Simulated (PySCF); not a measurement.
# The cost of calculations on C6H3AsBrF5

C6H3AsBrF5 (SMILES Fc1c(F)c(F)c(Br)c(F)c1F.[AsH3]) has 16 atoms, and is taken here as neutral and with spin multiplicity 1. An NMR calculation at the PBE0/pcSseg-1 level (284 basis functions) needed 2.7 min in PySCF, on 1 thread of an Arm Neoverse V1. Every run below took under five minutes.

Neighbour distances: C–Br 1.89 Å, C–F 1.32 to 1.33 Å, C–C 1.39 Å, As–H 1.49 to 1.50 Å. No bond of normal length joins C6BrF5 and AsH3, which come within 2.85 Å. NMR calculations, computed with PySCF 2.14.0 (with in-house routines). Settings: density fitting. Hardware for each run: 1 thread of an Arm Neoverse V1.

| Method | Basis | Mean C shielding (ppm) | Mean H shielding (ppm) | HOMO–LUMO gap (eV) | Wall time | Notes |
| --- | --- | --- | --- | --- | --- | --- |
| PBE0 | pcSseg-1 (284 functions) | 41.6 | 29.68 | 6.21 | 2.7 min | also field gradients |
| ωB97X-D | pcSseg-0 (155 functions) | 36.7 | 31.15 | 9.27 | 69 s |  |

No cost ratio is given, since the runs differ in settings.

Each time is the wall time of a single run on a shared host, where other jobs can slow it. Results belong to these settings; their convergence is not shown here.
